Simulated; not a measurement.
# Be7Te: results and run times by method

The system is a periodic cell of composition Be7Te. A run at the r²SCAN level (8 atoms, 8×8×6 k mesh) needed 64 s, on 1 thread of an Intel Xeon at 2.7 GHz. Every run below took under five minutes.

Starting cell: 8 atoms, space group P1, edges of 4.006, 4.149 and 5.923 Å, angles of 101.5°, 102.2° and 92.6°, 11.74 Å³ per atom. Relaxation of cell and atoms, run with an electronic-structure code. Settings: plane waves to 420 eV with PAW; a 4×4×4 k mesh; no spin polarisation. PBE took 1.7 min on 1 thread of an Intel Xeon at 2.7 GHz. Result: relaxed volume 11.83 Å³/atom, no gap.

Another cell: 8 atoms, space group P1, edges of 3.775, 4.355 and 5.918 Å, angles of 101.6°, 97.9° and 90.4°, 11.79 Å³ per atom. Single point with forces and stress, run with an electronic-structure code. Settings: plane waves to 500 eV with PAW; an 8×8×6 k mesh; no spin polarisation. r²SCAN took 64 s on 1 thread of an Intel Xeon at 2.7 GHz. Result: no gap, pressure 0.4 GPa, largest force 0.124 eV/Å.

The r²SCAN run was launched with `dft run input.yaml --threads 1 --pin off --max-ram 2560MiB --backend cpu --events-out ev --progress --plain --runs-dir out`.

Times are wall-clock times, each measured once on a shared host, where other jobs can slow it. The program was a development build of December 2026, and later builds may differ in speed. Results belong to these settings; their convergence is not shown here.
